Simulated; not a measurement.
What PBE and CCSD(T) cost for Sn4H7

Sn4H7 has 11 atoms, and is taken here with a charge of −1 and with spin multiplicity 1. A run at the CCSD(T)/def2-SVPD level (184 basis functions) took 3.8 min, on 4 threads of an Arm Neoverse V2, building on an earlier run. Every run below took under five minutes.

Neighbour distances: Sn–Sn 2.92 to 3.29 Å, Sn–H 1.77 to 2.07 Å. Single points, computed with an electronic-structure code. Settings: no search from other starts; core potential; started from an earlier run. Each run used 4 threads of an Arm Neoverse V2.

Method     Basis                       Energy (hartree)  Correlation energy (hartree)  HOMO–LUMO gap (eV)  Wall time  Notes
PBE-D4     def2-TZVPD (287 functions)  −861.47842        –                             2.50                7.0 s      also forces
B97M-V     def2-TZVPD (287 functions)  −861.48770        –                             2.67                24 s
r²SCAN-D4  def2-TZVPD (287 functions)  −861.80523        –                             2.83                11 s
HF         def2-TZVPD (287 functions)  −857.49223        –                             7.17                7.5 s
B3LYP-D4   def2-TZVPD (287 functions)  −861.81294        –                             3.52                12 s
PBE0-D4    def2-TZVPD (287 functions)  −861.50950        –                             3.85                12 s
MP2        def2-TZVPD (287 functions)  −858.82781        −1.33555                      –                   14 s       16 frozen orbitals
CCSD(T)    def2-SVPD (184 functions)   −858.05952        −0.59719                      –                   3.8 min    16 frozen orbitals

No ratio to PBE-D4/def2-TZVPD is drawn for the higher levels, since the runs differ in settings.

The CCSD(T)/def2-SVPD run was launched with:
    dft run in.yaml --threads 4 --pin off --events-out ev --progress --plain --max-ram 4787MiB

Times are wall-clock times, each measured once on a host shared with other jobs, which makes it rough. The times of the program are those of a development build of December 2026. Results belong to these settings; their convergence is not shown here.
